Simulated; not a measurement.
# What PBE and PBE0 cost for Al2SiO5

Al2SiO5 has 8 atoms, and is taken here with a charge of −1 and with spin multiplicity 2. A run at the PBE0-D4/def2-TZVPD level (329 basis functions) finished in 28 s, on 4 threads of an Arm Neoverse V1. Every run below took under a minute.

Neighbour distances: Al–Si 2.41 Å, Si–O 1.54 to 1.70 Å, Al–O 1.62 to 1.77 Å. Single points, run with an electronic-structure code. Settings: def2-TZVPD (329 functions); unrestricted; no search from other starts. Each one ran with 4 threads of an Arm Neoverse V1.

| Method | Energy (hartree) | Wall time | Notes |
| --- | --- | --- | --- |
| PBE-D4 | −1150.26111 | 11 s | started from an earlier run |
| BHLYP-D4 | −1150.85794 | 33 s | started from an earlier run |
| PBE0-D4 | −1150.28904 | 28 s |  |

No ratio to PBE-D4 is drawn for BHLYP-D4 or PBE0-D4, because of different settings or a start from an earlier run.

The PBE0-D4 run was launched with `dft run in.yaml --threads 4 --pin off --events-out ev --progress --plain --max-ram 4787MiB`.

Each time is the wall time of a single run on a host shared with other jobs, which makes it rough. The program was a development build of December 2026, and later builds may differ in speed. Results belong to these settings; their convergence is not shown here.
